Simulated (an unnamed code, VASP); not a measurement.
# The cost of calculations on W16ZnS36

The system is a supercell of composition W16ZnS36 with a charge of −4 per cell. A run at the PBE0 level (53 atoms, 1×1×1 k mesh) took 9.1 min in VASP, on one NVIDIA H100 GPU and 4 MPI ranks on an AMD EPYC 7R13 (Zen 3).

Cell: 53 atoms, edges of 9.381, 9.381 and 12.165 Å, angles of 90°, 90° and 120°, 17.49 Å³ per atom. Single points with forces and stress, run with VASP 6.6.1. Settings: plane waves to 400 eV with PAW (S, W_sv, Zn); a 1×1×1 k mesh; no spin polarisation.
- PBE: 4.0 min with 1 MPI rank on an Intel Xeon; largest force 0.025 eV/Å
- PBE0 (PRECFOCK = Fast): 9.1 min on one NVIDIA H100 GPU and 4 MPI ranks on an AMD EPYC 7R13 (Zen 3); largest force 0.583 eV/Å

No ratio is drawn from the two times, since the runs differ in hardware and settings. The time of PBE0 includes a first step with PBE, which took 2.3 min. A busy host probably lengthened the run of PBE0.

Cell: 53 atoms, edges of 9.381, 9.381 and 12.165 Å, angles of 90°, 90° and 120°, 17.49 Å³ per atom. Its atoms' positions may differ from those above. Single points with forces, run with the unnamed code. Settings: no spin polarisation. Hardware for each run: 8 threads of an Arm Neoverse V1.
- PBE (plane waves to 420 eV with PAW (an earlier set); 2×2×2 shifted mesh): gap 0.12 eV, largest force 0.587 eV/Å
- r²SCAN (plane waves to 500 eV with PAW (an earlier set); 1×1×1 shifted mesh): gap 0.52 eV, largest force 0.326 eV/Å

Each step of the PBE0 run was launched with `mpirun -np 4 vasp_gam > vasp.out`.

Times are wall-clock times, each measured once on a host shared with other jobs, which makes it rough. Other jobs may have used the GPU too. The unnamed code was a development build of December 2026. Gaps lie between the cell's highest filled and lowest empty level on the k mesh. The 1×1×1 mesh is coarse, and a denser one would cost more. The results hold for the settings shown, and need not be converged.
